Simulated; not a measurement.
# The cost of calculations on Ga2As3

Ga2As3 has 5 atoms, and is taken here with a charge of +1 and with spin multiplicity 1. A run at the PBE0-D4/def2-TZVP level (240 basis functions) needed 17 s, on 4 threads of an Intel Xeon at 2.5 GHz. Every run below took under a minute.

Neighbour distances: As–As 2.41 to 2.52 Å, Ga–As 2.47 to 3.00 Å, Ga–Ga 2.48 Å. Single points, run with an electronic-structure code. Settings: no search from other starts. Each run used 4 threads of an Intel Xeon at 2.5 GHz.

| Method | Basis | Energy (hartree) | HOMO–LUMO gap (eV) | Wall time | Notes |
| --- | --- | --- | --- | --- | --- |
| PBE-D4 | def2-TZVP (240 functions) | −10555.64035 | 0.53 | 6.5 s | started from an earlier run |
| r²SCAN-D4 | def2-TZVP (240 functions) | −10557.14419 | 0.67 | 14 s | started from an earlier run |
| HSE06-D3(BJ)-ATM | def2-mTZVP (180 functions) | −10555.87263 | – | 19 s | also forces |
| PBE0-D4 | def2-TZVP (240 functions) | −10555.88436 | 1.90 | 17 s |  |

No ratio to PBE-D4/def2-TZVP is drawn for r²SCAN-D4/def2-TZVP, HSE06-D3(BJ)-ATM/def2-mTZVP or PBE0-D4/def2-TZVP, because of different settings or a start from an earlier run.

The PBE0-D4/def2-TZVP run was launched with `dft run in.yaml --threads 4 --pin off --events-out ev --progress --plain --max-ram 4787MiB`.

Each time is the wall time of a single run on a host shared with other jobs, which makes it rough. The times of the program are those of a development build of December 2026. Results belong to these settings; their convergence is not shown here.
